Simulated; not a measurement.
# How long does r²SCAN take for SrI2?

The system is a crystal of composition SrI2. A relaxation of cell and atoms at the r²SCAN+rVV10 level (3 atoms, 6×6×4 k mesh) took 76 s, on 2 threads of an Arm Neoverse V1. Every run below took under five minutes.

Starting cell: 3 atoms, space group P-6m2, edges of 4.513, 4.513 and 8.701 Å, angles of 90°, 90° and 120°, 51.16 Å³ per atom. Relaxation of cell and atoms, computed with an electronic-structure code. Settings: plane waves to 500 eV with PAW; a 6×6×4 k mesh; no spin polarisation. r²SCAN+rVV10 took 76 s on 2 threads of an Arm Neoverse V1. Result: relaxed volume 49.11 Å³/atom, gap 3.61 eV.

Starting cell: 6 atoms, edges of 4.507, 9.026 and 8.717 Å, angles of 90°, 90.2° and 119.7°, 51.32 Å³ per atom. Relaxation of cell and atoms, computed with an electronic-structure code. Settings: plane waves to 420 eV with PAW; a 4×4×2 k mesh; no spin polarisation. PBEsol took 50 s on 2 threads of an Arm Neoverse V1. Result: relaxed volume 51.21 Å³/atom, gap 3.40 eV.

The r²SCAN+rVV10 run was launched with `dft run input.yaml --threads 2 --pin off --max-ram 2211MiB --backend cpu --events-out ev --progress --plain --runs-dir out`.

Each time is the wall time of a single run on a host shared with other jobs, which makes it rough. The program was a development build of December 2026, and later builds may differ in speed. Gaps are read on the k mesh, which can miss the band edges. The results hold for the settings shown, and need not be converged.
